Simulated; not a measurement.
What PBE and B3LYP cost for C38H12F6S12

C38H12F6S12 has 68 atoms, and is taken here with a charge of −1 and with spin multiplicity 2. A run at the B3LYP-D4/def2-TZVP level (1880 basis functions) took 30 s, on one NVIDIA H100 GPU and 11 threads of an AMD EPYC 7R13 (Zen 3), building on an earlier run.

Neighbour distances: C–S 1.73 to 1.76 Å, C–F 1.34 to 1.35 Å, C–C 1.38 to 1.49 Å, C–H 1.09 Å. Single points, computed with an electronic-structure code. Settings: def2-TZVP (1880 functions); unrestricted; no search from other starts; density fitting. Hardware for each run: one NVIDIA H100 GPU and 11 threads of an AMD EPYC 7R13 (Zen 3).

Method    Energy (hartree)  Wall time  Notes
PBE-D4    −6829.51181       21 s       started from an earlier run
B3LYP-D4  −6834.04623       30 s       started from an earlier run
PBE0-D4   −6829.90910       41 s

No ratio to PBE-D4 is drawn for B3LYP-D4 or PBE0-D4, because of different settings or a start from an earlier run.

The B3LYP-D4 run was launched with:
    dft run in.yaml --threads 11 --pin off --events-out ev --progress --plain --max-ram 166912MiB --backend cuda --devices 0, --max-vram 75GiB

Each time is the wall time of a single run on a host shared with other jobs, which makes it rough. The times of the program are those of a development build of December 2026. Results belong to these settings; their convergence is not shown here.
